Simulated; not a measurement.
How long does r²SCAN take for SrH4O3?

The system is a periodic cell of composition SrH4O3. A run at the r²SCAN level (16 atoms, 7×4×4 k mesh) needed 1.9 min, on 1 thread of an Arm Neoverse V1.

Cell: 16 atoms, edges of 3.664, 6.621 and 6.123 Å, angles of 90°, 9.28 Å³ per atom. Single points with forces, stress, populations and field gradients, computed with an electronic-structure code. Settings: a 7×4×4 k mesh; no spin polarisation. Hardware for each run: 1 thread of an Arm Neoverse V1.

Method  Basis        Gap (eV)  Pressure (GPa)  Largest force (eV/Å)  Wall time  Notes
PBE     PAW, 420 eV  4.53      2.9             0.407                 49 s
r²SCAN  PAW, 500 eV  5.08      −0.2            0.193                 1.9 min    also fields on a grid

No ratio is drawn from the two times, since the runs differ in settings.

The r²SCAN run was launched with:
    dft run input.yaml --threads 1 --pin off --max-ram 2560MiB --backend cpu --events-out ev --progress --plain --runs-dir out

Times are wall-clock times, each measured once on a shared host, where other jobs can slow it. The program was a development build of December 2026, and later builds may differ in speed. Gaps are read on the k mesh, which can miss the band edges. Results belong to these settings; their convergence is not shown here.
